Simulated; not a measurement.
# What r²SCAN and CCSD(T) cost for C2H4Cl

C2H4Cl has 7 atoms, and is taken here as neutral and with spin multiplicity 2. A run at the CCSD(T)/def2-SVP level (66 basis functions) needed 17 s, on 1 thread of an Intel Xeon at 2.5 GHz (Skylake/Cascade Lake). Every run below took under a minute.

Neighbour distances: C–Cl 1.76 Å, C–H 1.09 Å. Single points, run with an electronic-structure code. Settings: unrestricted. Each one ran with 1 thread of an Intel Xeon at 2.5 GHz (Skylake/Cascade Lake).

| Method | Basis | Energy (hartree) | Correlation energy (hartree) | Wall time | Notes |
| --- | --- | --- | --- | --- | --- |
| MP2 | def2-TZVPP (160 functions) | −537.91398 | −0.52616 | 26 s | 7 frozen orbitals |
| CCSD(T) | def2-SVP (66 functions) | −537.59378 | −0.46889 | 17 s | 7 frozen orbitals |

No ratio is drawn from the two times, since the runs differ in settings. The T1 diagnostic reaches 0.051, so coupled cluster is less dependable here than usual.

Another geometry was used too. Neighbour distances: C–Cl 1.71 Å, C–H 1.08 Å. Single point, computed with an electronic-structure code. Settings: def2-SVP (66 functions); unrestricted; no search from other starts. r²SCAN-D4 took 4.2 s on 1 thread of an Intel Xeon at 2.5 GHz (Skylake/Cascade Lake). Result: energy −538.31076 hartree.

The CCSD(T)/def2-SVP run was launched with `dft run input.yaml --threads 1 --pin off --max-ram 2610MiB --events-out events.jsonl --progress --plain --runs-dir runs`.

Times are wall-clock times, each measured once on a shared host, where other jobs can slow it. The program was a development build of December 2026, and later builds may differ in speed. Unless noted, its times include a search for a lower state from other starts. The results hold for the settings shown, and need not be converged.
